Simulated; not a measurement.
AlN2H5Cl at 4 levels of theory: results, times and hardware

AlN2H5Cl has 9 atoms, and is taken here with a charge of +1 and with spin multiplicity 1. A run at the CCSD(T)/def2-SVP level (89 basis functions) took 6.0 s, on 1 thread of an Intel Xeon Platinum 8488C (Sapphire Rapids). Every run below took under ten seconds.

Neighbour distances: Al–Cl 2.40 Å, Al–N 1.73 to 1.74 Å, Cl–H 1.31 Å, N–H 1.02 Å. Single points, computed with an electronic-structure code. Each one ran with 1 thread of an Intel Xeon Platinum 8488C (Sapphire Rapids).

Method   Basis                       Energy (hartree)  Correlation energy (hartree)  HOMO–LUMO gap (eV)  Wall time  Notes
PBE0     def2-TZVPD (208 functions)  −814.64333        –                             6.56                8.7 s      also forces
MP2      def2-TZVPP (216 functions)  −813.84364        −0.69531                      –                   6.3 s      12 frozen orbitals
CCSD(T)  def2-SVP (89 functions)     −813.36289        −0.59592                      –                   6.0 s      12 frozen orbitals

No ratio to PBE0/def2-TZVPD is drawn for MP2/def2-TZVPP or CCSD(T)/def2-SVP, since the runs differ in settings.

Another geometry was used too. Neighbour distances: Al–Cl 2.18 Å, Al–N 1.75 Å, Cl–H 1.27 Å, N–H 1.01 to 1.02 Å. Single point, computed with an electronic-structure code. Settings: def2-SVP (89 functions); no search from other starts. r²SCAN-D4 took 1.6 s on 1 thread of an Intel Xeon Platinum 8488C (Sapphire Rapids). Result: energy −814.52844 hartree, HOMO–LUMO gap 4.47 eV.

The CCSD(T)/def2-SVP run was launched with:
    dft run input.yaml --threads 1 --pin off --max-ram 2610MiB --events-out events.jsonl --progress --plain --runs-dir runs

Each time is the wall time of a single run on a shared host, where other jobs can slow it. The program was a development build of December 2026, and later builds may differ in speed. Unless noted, its times include a search for a lower state from other starts. The results hold for the settings shown, and need not be converged.
